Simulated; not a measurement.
# CH8BNSi2: results and run times by method

CH8BNSi2 (SMILES N=C([SiH3])B[SiH3]) has 13 atoms, and is taken here as neutral and with spin multiplicity 1. A geometry optimisation at the PBE0-D4/def2-TZVP level (215 basis functions) finished in 2.6 min, on 4 threads of an Arm Neoverse V2.

Neighbour distances at the start include: Si–C 1.90 Å, B–Si 2.02 Å, C–N 1.30 Å, B–C 1.55 Å. Geometry optimisation, run with an electronic-structure code. Settings: def2-TZVP (215 functions). PBE0-D4 took 2.6 min on 4 threads of an Arm Neoverse V2. Result: energy −701.13816 hartree, dipole 4.34 D.

Neighbour distances at the start include: Si–C 1.83 Å, B–Si 1.97 Å, C–N 1.27 Å, B–C 1.58 Å. Geometry optimisation, computed with an electronic-structure code. Settings: def2-SVP (118 functions). PBE-D4 took 40 s on 4 threads of an Arm Neoverse V2. Result: energy −700.69271 hartree, dipole 0.59 D.

The PBE0-D4/def2-TZVP run was launched with `dft run in.yaml --threads 4 --pin off --events-out ev --progress --plain --max-ram 10444MiB`.

Each time is the wall time of a single run on a host shared with other jobs, which makes it rough. The program was a development build of December 2026, and later builds may differ in speed. Unless noted, its times include a search for a lower state from other starts. Results belong to these settings; their convergence is not shown here.
